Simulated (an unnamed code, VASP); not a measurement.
# Timings for Ca3CSb: r²SCAN

The system is a crystal of composition Ca3CSb. A relaxation of cell and atoms at the r²SCAN level (5 atoms, 4×4×4 k mesh) took 70 s in the unnamed code, on 1 thread of an Arm Neoverse V1.

Starting cell: 5 atoms, space group Pm-3m, edges of 4.901 Å, angles of 90°, 23.54 Å³ per atom. Relaxation of cell and atoms, computed with the unnamed code. Settings: plane waves to 500 eV with PAW; a 4×4×4 k mesh; no spin polarisation. r²SCAN took 70 s on 1 thread of an Arm Neoverse V1. Result: relaxed volume 38.26 Å³/atom, no gap.

Another cell: 5 atoms, space group Pm-3m, edges of 5.707 Å, angles of 90°, 37.17 Å³ per atom. Single point, run with VASP 6.6.1. Settings: plane waves to 520 eV with PAW (C, Ca_sv, Sb); a 6×6×6 k mesh; no spin polarisation; PBEsol. Result: no gap, pressure 0.1 GPa.

A busy host probably lengthened the run of PBEsol.

The r²SCAN run was launched with `dft run input.yaml --threads 1 --pin off --max-ram 2560MiB --backend cpu --events-out ev --progress --plain --runs-dir out`.

Each time is the wall time of a single run on a shared host, where other jobs can slow it. The times of the unnamed code are those of a development build of December 2026. Results belong to these settings; their convergence is not shown here.
